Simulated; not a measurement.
# C12H16Hf at 3 levels of theory: results, times and hardware

C12H16Hf has 29 atoms, and is taken here as neutral and with spin multiplicity 3, which need not be its ground state. A run at the PBE0-D4/def2-SVP level (280 basis functions) finished in 69 s, on 4 threads of an Arm Neoverse V2. Every run below took under five minutes.

Neighbour distances: Hf–C 2.26 to 2.58 Å, C–C 1.42 to 1.43 Å, C–H 1.10 to 1.11 Å. Single points, computed with an electronic-structure code. Settings: def2-SVP (280 functions); unrestricted; no search from other starts; core potential. Each one ran with 4 threads of an Arm Neoverse V2.

| Method | Energy (hartree) | Wall time | Notes |
| --- | --- | --- | --- |
| PBE-D4 | −513.92185 | 26 s | started from an earlier run |
| r²SCAN-D4 | −514.24224 | 2.0 min | started from an earlier run |
| PBE0-D4 | −513.94265 | 69 s |  |

No ratio to PBE-D4 is drawn for r²SCAN-D4 or PBE0-D4, because of different settings or a start from an earlier run.

The PBE0-D4 run was launched with `dft run in.yaml --threads 4 --pin off --events-out ev --progress --plain --max-ram 6963MiB`.

Times are wall-clock times, each measured once on a host shared with other jobs, which makes it rough. The times of the program are those of a development build of December 2026. The results hold for the settings shown, and need not be converged.
